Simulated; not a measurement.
# What PBE and HSE06 cost for PbBiO2F

The system is a crystal of composition PbBiO2F. A run at the HSE06 level (5 atoms, 6×6×2 k mesh) finished in 84 s, on 4 threads of an Arm Neoverse V1. Every run below took under five minutes.

Cell: 5 atoms, space group P3m1, edges of 3.955, 3.955 and 6.118 Å, angles of 90°, 90° and 60°, 16.57 Å³ per atom. Single points with forces, stress and bands on a path, run with an electronic-structure code. Settings: no spin polarisation. Hardware for each run: 4 threads of an Arm Neoverse V1.

| Method | Basis | k mesh | Gap (eV) | Pressure (GPa) | Largest force (eV/Å) | Wall time | Notes |
| --- | --- | --- | --- | --- | --- | --- | --- |
| PBE | PAW, 420 eV | 12×12×4 | 2.14 | 5.0 | 0.234 | 17 s |  |
| r²SCAN | PAW, 500 eV | 12×12×4 | 2.55 | 1.4 | 0.039 | 32 s |  |
| HSE06 | PAW, 420 eV | 6×6×2 | 3.13 | 1.1 | 0.366 | 84 s | also fields on a grid |
| PBE0 | PAW, 420 eV | 6×6×2 | 3.82 | 1.0 | 0.354 | 81 s | also fields on a grid |

No ratio to PBE is drawn for r²SCAN, HSE06 or PBE0, since the runs differ in settings.

Starting cell: 5 atoms, space group P3m1, edges of 3.975, 3.975 and 6.251 Å, angles of 90°, 90° and 60°, 17.11 Å³ per atom. Relaxations of cell and atoms, run with an electronic-structure code. Further output: fields on a grid. Settings: a 6×6×4 k mesh; no spin polarisation. Hardware for each run: 4 threads of an Arm Neoverse V1.

| Method | Basis | Relaxed volume (Å³/atom) | Gap (eV) | Wall time |
| --- | --- | --- | --- | --- |
| PBE-D4 | PAW, 420 eV | 17.09 | 2.16 | 23 s |
| r²SCAN+rVV10 | PAW, 500 eV | 16.57 | 2.51 | 2.0 min |

No ratio is drawn from the two times, since the runs differ in settings.

The HSE06 run was launched with `dft run input.yaml --threads 4 --pin off --max-ram 5529MiB --backend cpu --events-out ev --progress --plain --runs-dir out`.

Each time is the wall time of a single run on a shared host, where other jobs can slow it. The program was a development build of December 2026, and later builds may differ in speed. Gaps are read on the k mesh, which can miss the band edges. The results hold for the settings shown, and need not be converged.
